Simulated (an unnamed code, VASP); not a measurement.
# The cost of calculations on KYSe2

The system is a crystal of composition KYSe2. A relaxation of cell and atoms at the r²SCAN+rVV10 level (8 atoms, 6×6×6 k mesh) finished in 2.6 min in the unnamed code, on 2 threads of an AMD EPYC 7R13 (Zen 3).

Starting cell: 8 atoms, space group I4_1/amd, edges of 7.449 Å, angles of 132.8°, 132.8° and 69°, 27.33 Å³ per atom. Relaxation of cell and atoms, computed with the unnamed code. Further output: fields on a grid. Settings: plane waves to 500 eV with PAW; a 6×6×6 k mesh; no spin polarisation. r²SCAN+rVV10 took 2.6 min on 2 threads of an AMD EPYC 7R13 (Zen 3). Result: relaxed volume 27.82 Å³/atom, gap 2.04 eV.

The cell is the same as at the start above. Single point with forces and stress, computed with VASP 6.6.1. Settings: plane waves to 520 eV with PAW (K_sv, Se, Y_sv); a 6×6×6 k mesh; no spin polarisation; PBEsol, with 1 MPI rank on an Intel Xeon. Result: gap 1.57 eV, pressure 0.1 GPa.

The r²SCAN+rVV10 run was launched with `dft run input.yaml --threads 2 --pin off --max-ram 29491MiB --backend cpu --events-out ev --progress --plain --runs-dir out`.

Each time is the wall time of a single run on a shared host, where other jobs can slow it. The unnamed code was a development build of December 2026, and later builds may differ in speed. Gaps are read on the k mesh, which can miss the band edges. Results belong to these settings; their convergence is not shown here.
